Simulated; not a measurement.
# C4H5GeNOS at 2 levels of theory: results, times and hardware

C4H5GeNOS (SMILES O=Cc1ncs[c]1[GeH3]) has 13 atoms, and is taken here as neutral and with spin multiplicity 3, which need not be its ground state. A run at the PBE0/def2-SVPD level (228 basis functions) took 78 s, on 2 threads of an Intel Xeon at 2.5 GHz (Skylake/Cascade Lake). Every run below took under five minutes.

Neighbour distances include: Ge–C 1.96 Å, C–S 1.72 to 1.75 Å, C–O 1.21 Å, C–N 1.30 to 1.38 Å. Single point, run with an electronic-structure code. Settings: def2-SVPD (228 functions); unrestricted. PBE0 took 78 s on 2 threads of an Intel Xeon at 2.5 GHz (Skylake/Cascade Lake). Result: energy −2759.16937 hartree.

Another geometry was used too. Neighbour distances include: Ge–C 1.94 Å, C–S 1.71 to 1.75 Å, C–O 1.21 Å, C–N 1.28 to 1.36 Å. Single point, run with an electronic-structure code. Settings: def2-SVP (159 functions); unrestricted; no search from other starts. r²SCAN-D4 took 21 s on 2 threads of an Intel Xeon at 2.5 GHz (Skylake/Cascade Lake). Result: energy −2759.68812 hartree.

The PBE0/def2-SVPD run was launched with `dft run input.yaml --threads 2 --pin off --max-ram 5220MiB --events-out events.jsonl --progress --plain --runs-dir runs`.

Each time is the wall time of a single run on a host shared with other jobs, which makes it rough. The program was a development build of December 2026, and later builds may differ in speed. Unless noted, its times include a search for a lower state from other starts. The results hold for the settings shown, and need not be converged.
